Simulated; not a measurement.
CH4InN at 12 levels of theory: results, times and hardware

CH4InN has 7 atoms, and is taken here as neutral and with spin multiplicity 1. A run at the CCSD(T)/def2-TZVPP level (168 basis functions) took 45 s, on 2 threads of an Arm Neoverse V1.

Neighbour distances include: In–N 2.59 Å, C–N 1.26 Å, In–H 1.86 Å, N–H 1.02 Å. Single points, run with an electronic-structure code. Settings: core potential. Hardware for each run: 2 threads of an Arm Neoverse V1.

Method     Basis                       Energy (hartree)  Correlation energy (hartree)  HOMO–LUMO gap (eV)  Dipole (D)  Wall time  Notes
LDA        def2-TZVPP (168 functions)  −284.23897        –                             1.14                –           1.4 s
BLYP-D4    def2-TZVPP (168 functions)  −285.33709        –                             1.29                –           2.4 s
B97M-V     def2-TZVPP (168 functions)  −285.39234        –                             1.68                –           9.0 s
r²SCAN-D4  def2-TZVPP (168 functions)  −285.40801        –                             1.67                4.74        4.5 s      also forces
BHLYP-D4   def2-TZVPP (168 functions)  −285.26633        –                             5.02                –           2.4 s
HSE06-D4   def2-TZVPP (168 functions)  −285.27603        –                             2.47                –           2.7 s
PBE0-D4    def2-TZVPP (168 functions)  −285.28297        –                             3.24                –           2.3 s
B2PLYP     def2-TZVPP (168 functions)  −285.10420        –                             –                   –           4.7 s      6 frozen orbitals
MP2        def2-QZVPP (316 functions)  −284.72944        −0.86380                      –                   –           12 s       6 frozen orbitals
RPA@PBE    def2-TZVPP (168 functions)  −284.83454        −1.01423                      –                   –           7.5 s      6 frozen orbitals
CCSD(T)    def2-TZVPP (168 functions)  −284.55390        −0.69372                      –                   –           45 s       6 frozen orbitals

On like hardware and at like settings, B2PLYP/def2-TZVPP took about 3.5 times as long as LDA/def2-TZVPP, RPA@PBE/def2-TZVPP about 5.6 times and CCSD(T)/def2-TZVPP about 33 times. No ratio to LDA/def2-TZVPP is drawn for r²SCAN-D4/def2-TZVPP or MP2/def2-QZVPP, since the runs differ in settings.

Neighbour distances at the start include: In–N 2.57 Å, C–N 1.28 Å, In–H 1.90 Å, N–H 1.03 Å. Geometry optimisations, run with an electronic-structure code. Settings: core potential.

Method     Basis                      Energy (hartree)  Dipole (D)  Wall time  Hardware
PBE-D4     def2-SVP (74 functions)    −285.16702        4.22        9.6 s      1 thread, Arm Neoverse V2
r²SCAN-D4  def2-SVP (74 functions)    −285.29081        4.71        47 s       1 thread, Arm Neoverse V2
PBE0-D4    def2-TZVP (136 functions)  −285.28143        4.71        58 s       2 threads, Arm Neoverse V1

No ratio to PBE-D4/def2-SVP is drawn for r²SCAN-D4/def2-SVP or PBE0-D4/def2-TZVP, because of different hardware or settings or possibly different numbers of steps.

The CCSD(T)/def2-TZVPP run was launched with:
    dft run in.yaml --threads 2 --pin off --events-out ev --progress --plain --max-ram 4352MiB

Each time is the wall time of a single run on a host shared with other jobs, which makes it rough. The times of the program are those of a development build of December 2026. Unless noted, its times include a search for a lower state from other starts. Results belong to these settings; their convergence is not shown here.
